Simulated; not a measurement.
# How long does CCSD(T) take for C2H8BrNSi2?

C2H8BrNSi2 (SMILES C=N[SiH](Br)[SiH2]C) has 14 atoms, and is taken here as neutral and with spin multiplicity 1. A run at the CCSD(T)/def2-SVP level (150 basis functions) took 19 s, on 4 threads of an Intel Xeon Platinum 8488C (Sapphire Rapids). Every run below took under a minute.

Neighbour distances include: Si–Br 2.28 Å, Si–Si 2.35 Å, Si–N 1.76 Å, Si–C 1.89 Å. Single points, run with an electronic-structure code. Each one ran with 4 threads of an Intel Xeon Platinum 8488C (Sapphire Rapids).
- MP2 (def2-TZVPP, 337 functions; 22 frozen orbitals): 8.4 s; energy −3286.31219 hartree, correlation energy −1.05595 hartree
- CCSD(T) (def2-SVP, 150 functions; 22 frozen orbitals): 19 s; energy −3285.53505 hartree, correlation energy −0.95602 hartree

No ratio is drawn from the two times, since the runs differ in settings.

Another geometry was used too. Neighbour distances include: Si–Br 2.24 Å, Si–Si 2.31 Å, Si–N 1.71 Å, Si–C 1.90 Å. Single point, computed with an electronic-structure code. Settings: def2-SVP (150 functions); no search from other starts. r²SCAN-D4 took 2.0 s on 4 threads of an Intel Xeon Platinum 8488C (Sapphire Rapids). Result: energy −3288.22232 hartree.

The CCSD(T)/def2-SVP run was launched with `dft run input.yaml --threads 4 --pin off --max-ram 7830MiB --events-out events.jsonl --progress --plain --runs-dir runs`.

Times are wall-clock times, each measured once on a shared host, where other jobs can slow it. The program was a development build of December 2026, and later builds may differ in speed. Unless noted, its times include a search for a lower state from other starts. The results hold for the settings shown, and need not be converged.
